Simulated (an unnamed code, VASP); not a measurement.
Timings for ZrIr: LDA and more

The system is a crystal of composition ZrIr.

Cell: 2 atoms, space group Pm-3m, edges of 3.318 Å, angles of 90°, 18.26 Å³ per atom. Single points, run with VASP 6.6.1. Settings: no spin polarisation.

Method  Basis                    k mesh  Gap (eV)  Pressure (GPa)  Wall time  Hardware
LDA     PAW (Ir, Zr_sv), 500 eV  9×9×9   none      −11.8           6.8 s      1 MPI rank, Intel Xeon Platinum 8375C (Ice Lake)
PBEsol  PAW (Ir, Zr_sv), 500 eV  9×9×9   none      −8.3            8.2 s      1 MPI rank, Intel Xeon Platinum 8375C (Ice Lake)
r²SCAN  PAW (Ir, Zr_sv), 550 eV  4×4×4   none      −2.7            27 s       1 MPI rank, Intel Xeon 6975P-C (Granite Rapids)

No ratio to LDA is drawn for r²SCAN, since the runs differ in hardware and settings. The time of r²SCAN includes a first step with PBE, which took 6.1 s.

Starting cell: 2 atoms, space group Pm-3m, edges of 3.311 Å, angles of 90°, 18.15 Å³ per atom. Relaxation of cell and atoms, computed with the unnamed code. Settings: plane waves to 500 eV with PAW; a 5×5×5 k mesh; no spin polarisation; r²SCAN on 1 thread of an Intel Xeon Platinum 8375C (Ice Lake). Result: relaxed volume 17.81 Å³/atom, no gap.

Another cell: 2 atoms, space group Pm-3m, edges of 3.574 Å, angles of 90°, 22.83 Å³ per atom. Single point with forces, stress, DOS and fields on a grid, computed with the unnamed code. Settings: plane waves to 420 eV with fully relativistic PAW; a 4×4×4 k mesh; noncollinear spin; B3LYP-D3(BJ)+SOC on 2 threads of an Intel Xeon Platinum 8488C (Sapphire Rapids). Result: gap 0.48 eV, pressure −32.4 GPa.

The B3LYP-D3(BJ)+SOC run was launched with:
    dft run input.yaml --threads 2 --pin off --max-ram 5632MiB --backend cpu --events-out ev --progress --plain --runs-dir out

Times are wall-clock times, each measured once on a host shared with other jobs, which makes it rough. The unnamed code was a development build of December 2026. Gaps are read on the k mesh, which can miss the band edges. The 4×4×4 mesh is coarse, and a denser one would cost more. The results hold for the settings shown, and need not be converged.
